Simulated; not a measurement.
# How long does CCSD(T) take for Li9N2?

Li9N2 has 11 atoms, and is taken here as neutral and with spin multiplicity 2. A run at the CCSD(T)/def2-SVP level (109 basis functions) took 46 s, on 4 threads of an AMD EPYC 7B13 (Zen 3), building on an earlier run. Every run below took under a minute.

Neighbour distances: N–N 1.17 Å, Li–N 1.91 to 2.09 Å, Li–Li 2.54 to 3.19 Å. Single points, computed with an electronic-structure code. Settings: unrestricted; no search from other starts; started from an earlier run. Each one ran with 4 threads of an AMD EPYC 7B13 (Zen 3).

| Method | Basis | Energy (hartree) | Correlation energy (hartree) | Dipole (D) | Wall time | Notes |
| --- | --- | --- | --- | --- | --- | --- |
| PBE-D4 | def2-TZVP (188 functions) | −176.95151 | – | 3.30 | 3.8 s | also forces |
| revPBE-D4 | def2-TZVP (188 functions) | −177.25214 | – | – | 3.5 s |  |
| r²SCAN-D4 | def2-TZVP (188 functions) | −177.15555 | – | – | 16 s |  |
| B3LYP-D4 | def2-TZVP (188 functions) | −177.31598 | – | – | 6.0 s |  |
| PBE0-D4 | def2-TZVP (188 functions) | −176.97530 | – | – | 6.5 s |  |
| ωB97M-V | def2-TZVP (188 functions) | −177.12925 | – | – | 30 s |  |
| MP2 | def2-TZVP (188 functions) | −176.75429 | −0.75807 | – | 8.0 s | 2 frozen orbitals |
| CCSD(T) | def2-SVP (109 functions) | −176.31382 | −0.51149 | – | 46 s | 2 frozen orbitals |

No ratio to PBE-D4/def2-TZVP is drawn for the higher levels, since the runs differ in settings. ⟨S²⟩ of the unrestricted determinant reaches 1.68, against 0.75 for a pure spin state. The T1 diagnostic reaches 0.063, so coupled cluster is less dependable here than usual.

The CCSD(T)/def2-SVP run was launched with `dft run in.yaml --threads 4 --pin off --events-out ev --progress --plain --max-ram 4787MiB`.

Times are wall-clock times, each measured once on a shared host, where other jobs can slow it. The program was a development build of December 2026, and later builds may differ in speed. Results belong to these settings; their convergence is not shown here.
